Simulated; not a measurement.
C5H3FO2 at 3 levels of theory: results, times and hardware

C5H3FO2 (SMILES O=Cc1cocc1F) has 11 atoms, and is taken here as neutral and with spin multiplicity 1. A run at the CCSD(T)/def2-SVP level (127 basis functions) took 47 s, on 2 threads of an Arm Neoverse V2. Every run below took under a minute.

Neighbour distances: C–F 1.32 Å, C–O 1.21 to 1.37 Å, C–C 1.37 to 1.47 Å, C–H 1.09 to 1.12 Å. Single points, run with an electronic-structure code. Each one ran with 2 threads of an Arm Neoverse V2.

Method   Basis                       Energy (hartree)  Correlation energy (hartree)  Wall time  Notes
MP2      def2-TZVPP (290 functions)  −441.84587        −1.47629                      14 s       8 frozen orbitals
CCSD(T)  def2-SVP (127 functions)    −441.10397        −1.25329                      47 s       8 frozen orbitals

No ratio is drawn from the two times, since the runs differ in settings.

Another geometry was used too. Neighbour distances: C–F 1.33 Å, C–O 1.20 to 1.35 Å, C–C 1.36 to 1.46 Å, C–H 1.07 to 1.11 Å. Single point, run with an electronic-structure code. Settings: def2-SVP (127 functions); no search from other starts. r²SCAN-D4 took 3.3 s on 2 threads of an Arm Neoverse V2. Result: energy −442.01932 hartree, HOMO–LUMO gap 3.74 eV.

The CCSD(T)/def2-SVP run was launched with:
    dft run input.yaml --threads 2 --pin off --max-ram 5220MiB --events-out events.jsonl --progress --plain --runs-dir runs

Each time is the wall time of a single run on a host shared with other jobs, which makes it rough. The program was a development build of December 2026, and later builds may differ in speed. Unless noted, its times include a search for a lower state from other starts. Results belong to these settings; their convergence is not shown here.
